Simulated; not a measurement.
# The cost of calculations on BSiH2O

BSiH2O (SMILES O=B[SiH2+]) has 5 atoms, and is taken here with a charge of +1 and with spin multiplicity 1. A run at the CCSD(T)/def2-TZVPP level (132 basis functions) finished in 3.7 s, on 2 threads of an Arm Neoverse V2. Every run below took under ten seconds.

Neighbour distances: B–Si 1.97 Å, B–O 1.19 Å, Si–H 1.47 Å. Single points, run with an electronic-structure code. Settings: def2-TZVPP (132 functions). Each one ran with 2 threads of an Arm Neoverse V2.
- PBE-D4: 0.95 s; energy −390.22051 hartree
- r²SCAN-D4: 2.1 s; energy −390.40159 hartree
- B3LYP-D4: 1.2 s; energy −390.51830 hartree
- PBE0-D4: 1.1 s; energy −390.24421 hartree, HOMO–LUMO gap 5.06 eV
- ωB97M-V: 4.2 s; energy −390.43372 hartree
- CCSD(T) (7 frozen orbitals): 3.7 s; energy −389.84574 hartree, correlation energy −0.45317 hartree

At the same numerical settings on the same kind of machine, ωB97M-V took about 2.0 times as long as r²SCAN-D4, and CCSD(T) about 1.7 times.

The CCSD(T) run was launched with `dft run in.yaml --threads 2 --pin off --events-out ev --progress --plain --max-ram 4352MiB`.

Each time is the wall time of a single run on a shared host, where other jobs can slow it. The program was a development build of December 2026, and later builds may differ in speed. Unless noted, its times include a search for a lower state from other starts. Results belong to these settings; their convergence is not shown here.
